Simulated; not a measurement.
CH4FSSi at 11 levels of theory: results, times and hardware

CH4FSSi (SMILES C[SiH](F)[S]) has 8 atoms, and is taken here as neutral and with spin multiplicity 2. A run at the CCSD(T)/def2-TZVPP level (202 basis functions) took 3.1 min, on 4 threads of an Arm Neoverse V1. Every run below took under five minutes.

Neighbour distances include: Si–S 2.11 Å, Si–F 1.60 Å, Si–C 1.86 Å, Si–H 1.48 Å. Single points, computed with an electronic-structure code. Settings: unrestricted. Hardware for each run: 4 threads of an Arm Neoverse V1.

Method      Basis                       Energy (hartree)  Correlation energy (hartree)  Dipole (D)  Wall time  Notes
LDA         def2-TZVPP (202 functions)  −824.63096        –                             –           2.9 s
BLYP-D4     def2-TZVPP (202 functions)  −828.16752        –                             –           4.9 s
B97M-V      def2-TZVPP (202 functions)  −827.98063        –                             –           17 s
r²SCAN-D4   def2-TZVPP (202 functions)  −828.07523        –                             1.98        14 s       also forces
HSE06-D4    def2-TZVPP (202 functions)  −827.76836        –                             –           11 s
PBE0-D4     def2-TZVPP (202 functions)  −827.78923        –                             –           9.5 s
r²SCAN0-D4  def2-TZVPP (202 functions)  −828.05263        –                             –           18 s
PBE-QIDH    def2-TZVPP (202 functions)  −827.59770        –                             –           10 s       12 frozen orbitals
MP2         def2-QZVPP (374 functions)  −827.04974        −0.74715                      –           44 s       12 frozen orbitals
RPA@PBE     def2-TZVPP (202 functions)  −827.37543        −1.15745                      –           8.0 s      12 frozen orbitals
CCSD(T)     def2-TZVPP (202 functions)  −827.03411        −0.75870                      –           3.1 min    12 frozen orbitals

No ratio to LDA/def2-TZVPP is drawn for the higher levels, because of different settings or searches for a lower state.

The CCSD(T)/def2-TZVPP run was launched with:
    dft run in.yaml --threads 4 --pin off --events-out ev --progress --plain --max-ram 10444MiB

Each time is the wall time of a single run on a host shared with other jobs, which makes it rough. The program was a development build of December 2026, and later builds may differ in speed. Unless noted, its times include a search for a lower state from other starts. Results belong to these settings; their convergence is not shown here.
